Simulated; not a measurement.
# How long does CCSD(T) take for CH5OSSi?

CH5OSSi (SMILES C[S+]=[SiH]O) has 9 atoms, and is taken here with a charge of +1 and with spin multiplicity 1. A run at the CCSD(T)/def2-SVP level (89 basis functions) took 9.9 s, on 1 thread of an Arm Neoverse N1. Every run below took under a minute.

Neighbour distances include: Si–S 2.04 Å, C–S 1.85 Å, Si–O 1.62 Å, Si–H 1.49 Å. Single points, run with an electronic-structure code. Hardware for each run: 1 thread of an Arm Neoverse N1.

| Method | Basis | Energy (hartree) | Correlation energy (hartree) | HOMO–LUMO gap (eV) | Wall time | Notes |
| --- | --- | --- | --- | --- | --- | --- |
| PBE0 | def2-TZVPD (211 functions) | −803.48423 | – | 5.96 | 19 s | also forces |
| MP2 | def2-TZVPP (216 functions) | −802.67215 | −0.68830 | – | 11 s | 12 frozen orbitals |
| CCSD(T) | def2-SVP (89 functions) | −802.19541 | −0.60415 | – | 9.9 s | 12 frozen orbitals |

No ratio to PBE0/def2-TZVPD is drawn for MP2/def2-TZVPP or CCSD(T)/def2-SVP, since the runs differ in settings.

Another geometry was used too. Neighbour distances include: Si–S 2.08 Å, C–S 1.83 Å, Si–O 1.57 Å, Si–H 1.44 Å. Single point, computed with an electronic-structure code. Settings: def2-SVP (89 functions); no search from other starts. r²SCAN-D4 took 4.2 s on 1 thread of an Arm Neoverse N1. Result: energy −803.37041 hartree.

The CCSD(T)/def2-SVP run was launched with `dft run input.yaml --threads 1 --pin off --max-ram 2610MiB --events-out events.jsonl --progress --plain --runs-dir runs`.

Times are wall-clock times, each measured once on a host shared with other jobs, which makes it rough. The times of the program are those of a development build of December 2026. Unless noted, its times include a search for a lower state from other starts. The results hold for the settings shown, and need not be converged.
